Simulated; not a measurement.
# The cost of calculations on C36H26O12S6

C36H26O12S6 has 80 atoms, and is taken here with a charge of −1 and with spin multiplicity 2. A run at the PBE0-D4/def2-TZVP level (1866 basis functions) needed 34 s, on one NVIDIA H100 GPU and 11 threads of an AMD EPYC 7R13 (Zen 3).

Neighbour distances: C–S 1.74 to 1.76 Å, C–O 1.37 to 1.43 Å, C–C 1.38 to 1.53 Å, C–H 1.09 to 1.12 Å. Single points, computed with an electronic-structure code. Settings: def2-TZVP (1866 functions); unrestricted; no search from other starts; density fitting. Each one ran with one NVIDIA H100 GPU and 11 threads of an AMD EPYC 7R13 (Zen 3).

| Method | Energy (hartree) | Wall time | Notes |
| --- | --- | --- | --- |
| PBE-D4 | −4676.66743 | 17 s | started from an earlier run |
| PBE0-D4 | −4676.88915 | 34 s |  |
| r²SCANh-D4 | −4678.71730 | 37 s | started from an earlier run |

No ratio to PBE-D4 is drawn for PBE0-D4 or r²SCANh-D4, because of different settings or a start from an earlier run. The highest filled level lies above zero in at least one run, where the extra charge is then held only by the finite basis.

The PBE0-D4 run was launched with `dft run in.yaml --threads 11 --pin off --events-out ev --progress --plain --max-ram 166912MiB --backend cuda --devices 0, --max-vram 75GiB`.

Times are wall-clock times, each measured once on a shared host, where other jobs can slow it. The times of the program are those of a development build of December 2026. The results hold for the settings shown, and need not be converged.
